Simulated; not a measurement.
# What PBE and HSE06 cost for B63N63Cl

The system is a supercell of composition B63N63Cl with a charge of +1 per cell. A run at the HSE06 level (127 atoms, 1×1×1 shifted k mesh) needed 64 s, on one NVIDIA H100 GPU and 4 threads of an AMD EPYC 7R13 (Zen 3), building on an earlier run.

Cell: 127 atoms, edges of 9.953, 9.953 and 12.991 Å, angles of 90°, 90° and 120°, 8.78 Å³ per atom. Single points with forces, computed with an electronic-structure code. Settings: spin-polarised; total moment held. Each one ran with one NVIDIA H100 GPU and 4 threads of an AMD EPYC 7R13 (Zen 3).
- PBE (plane waves to 420 eV with PAW (an earlier set); 2×2×2 shifted mesh; started from an earlier run; also populations, field gradients and analysis of states): 24 s; gap 0.07 eV, largest force 0.072 eV/Å, net moment 2.00 μB
- r²SCAN (plane waves to 500 eV with PAW (an earlier set); 1×1×1 shifted mesh): 5.2 s; gap 0.39 eV, largest force 0.588 eV/Å, net moment 2.00 μB
- HSE06 (plane waves to 420 eV with PAW (an earlier set); 1×1×1 shifted mesh; started from an earlier run; also populations, field gradients and analysis of states): 64 s; gap 1.21 eV, largest force 0.765 eV/Å, net moment 2.00 μB

No ratio to PBE is drawn for r²SCAN or HSE06, since the runs differ in settings.

Each time is the wall time of a single run on a shared host, where other jobs can slow it. Other jobs may have used the GPU too. The times of the program are those of a development build of December 2026. With spin, its times can include a search for a lower state. Gaps lie between the cell's highest filled and lowest empty level on the k mesh. The 1×1×1 mesh is coarse, and a denser one would cost more. Results belong to these settings; their convergence is not shown here.
